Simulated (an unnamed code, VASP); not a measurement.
As8 at 3 levels of theory: results, times and hardware

The system is a slab of composition As8. A run at the HSE06 level (8 atoms, 3×3×1 k mesh) finished in 1.7 min in the unnamed code, on 4 threads of an Intel Xeon 6975P-C (Granite Rapids).

Cell: 8 atoms, edges of 7.005, 7.005 and 20.280 Å, angles of 90°, 90° and 120°. Single points, run with the unnamed code. Settings: no spin polarisation. Each one ran with 4 threads of an Intel Xeon 6975P-C (Granite Rapids).

Method        Basis                         k mesh  Gap (eV)  Largest force (eV/Å)  Wall time  Notes
PBE           PAW (an earlier set), 420 eV  6×6×1   1.45      0.452                 22 s       also forces and fields on a grid
r²SCAN+rVV10  PAW (an earlier set), 500 eV  6×6×1   1.75      0.114                 76 s       also forces
HSE06         PAW (an earlier set), 420 eV  3×3×1   2.06      –                     1.7 min    also fields on a grid

No ratio to PBE is drawn for r²SCAN+rVV10 or HSE06, since the runs differ in settings.

Another structure of this composition: 8 atoms, edges of 7.085, 7.085 and 21.250 Å, angles of 90°, 90° and 120°. Single points with forces and stress, computed with VASP 6.6.1. Settings: no spin polarisation.

Method        Basis             k mesh  Gap (eV)  Largest force (eV/Å)
PBE           PAW (As), 400 eV  6×6×1   1.59      0.532
r²SCAN+rVV10  PAW (As), 440 eV  6×6×1   1.89      0.116
HSE06         PAW (As), 400 eV  3×3×1   2.22      0.118

The HSE06 (unnamed code) run was launched with:
    dft run input.yaml --threads 4 --pin off --max-ram 10240MiB --backend cpu --events-out ev --progress --plain --runs-dir out

Times are wall-clock times, each measured once on a shared host, where other jobs can slow it. The times of the unnamed code are those of a development build of December 2026. Gaps lie between the cell's highest filled and lowest empty level on the k mesh. The results hold for the settings shown, and need not be converged.
